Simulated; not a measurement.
# AlGeH3: results and run times by method

AlGeH3 has 5 atoms, and is taken here as neutral and with spin multiplicity 5, which need not be its ground state. A run at the CCSDT(Q)/cc-pVTZ level (119 basis functions) finished in 22 s, on one NVIDIA H100 GPU and 2 threads of an AMD EPYC 7R13 (Zen 3). Every run below took under a minute.

Neighbour distances: Al–Ge 2.59 Å, Ge–H 1.71 Å, Al–H 1.58 to 1.80 Å. Single points, computed with an electronic-structure code.

| Method | Basis | Energy (hartree) | Correlation energy (hartree) | Dipole (D) | Wall time | Hardware | Notes |
| --- | --- | --- | --- | --- | --- | --- | --- |
| PBE | cc-pVTZ (119 functions) | −2320.57706 | – | – | 3.7 s | 1 × NVIDIA H100 + 2 threads, AMD EPYC 7R13 (Zen 3) | unrestricted |
| r²SCAN | cc-pVTZ (119 functions) | −2320.99649 | – | 1.36 | 4.7 s | 1 × NVIDIA H100 + 2 threads, AMD EPYC 7R13 (Zen 3) | unrestricted; also forces |
| HF | cc-pVTZ (119 functions) | −2318.84616 | – | – | 11 s | 1 thread, AMD EPYC 7R13 (Zen 3) | unrestricted |
| B3LYP | cc-pVTZ (119 functions) | −2321.09369 | – | – | 4.5 s | 1 × NVIDIA H100 + 2 threads, AMD EPYC 7R13 (Zen 3) | unrestricted |
| CAM-B3LYP | cc-pVTZ (119 functions) | −2321.13015 | – | – | 8.0 s | 1 × NVIDIA H100 + 2 threads, AMD EPYC 7R13 (Zen 3) | unrestricted |
| PBE0 | cc-pVTZ (119 functions) | −2320.64781 | – | 1.51 | 3.6 s | 1 × NVIDIA H100 + 2 threads, AMD EPYC 7R13 (Zen 3) | unrestricted; also forces |
| B2PLYP | cc-pVTZ (119 functions) | −2320.47971 | – | – | 3.9 s | 1 × NVIDIA H100 + 2 threads, AMD EPYC 7R13 (Zen 3) | 19 frozen orbitals; unrestricted |
| MP2 | 6-31G* (60 functions) | −2318.58565 | −0.10171 | – | 12 s | 1 thread, Arm Neoverse N1 | 19 frozen orbitals; restricted open-shell; also forces |
| RPA@PBE | cc-pVTZ (119 functions) | −2319.17907 | −0.38545 | – | 10 s | 1 × NVIDIA H100 + 2 threads, AMD EPYC 7R13 (Zen 3) | 19 frozen orbitals; unrestricted |
| SC-NEVPT2(4,7) | cc-pVDZ (60 functions) | −2318.88140 | – | – | 21 s | 1 thread, Arm Neoverse N1 | frozen core; restricted open-shell; no search from other starts; also forces |
| CCSD(T) | cc-pVDZ (60 functions) | −2318.93004 | −0.16869 | – | 30 s | 1 thread, Arm Neoverse N1 | 19 frozen orbitals; unrestricted; also forces |
| CCSDT(Q) | cc-pVTZ (119 functions) | −2319.04710 | −0.20091 | – | 22 s | 1 × NVIDIA H100 + 2 threads, AMD EPYC 7R13 (Zen 3) | 19 frozen orbitals; unrestricted |

No ratio to PBE/cc-pVTZ is drawn for the higher levels, because of different hardware or settings or searches for a lower state. The T1 diagnostic reaches 0.090, so coupled cluster is less dependable here than usual. A busy host probably lengthened the run of B3LYP/cc-pVTZ.

The CCSDT(Q)/cc-pVTZ run was launched with `dft run in.yaml --threads 2 --pin off --events-out ev --progress --plain --max-ram 16896MiB --backend cuda --devices 0, --max-vram 18GiB`.

Each time is the wall time of a single run on a shared host, where other jobs can slow it. Other jobs may have used the GPU too. The program was a development build of December 2026, and later builds may differ in speed. Unless noted, its times include a search for a lower state from other starts. Results belong to these settings; their convergence is not shown here.
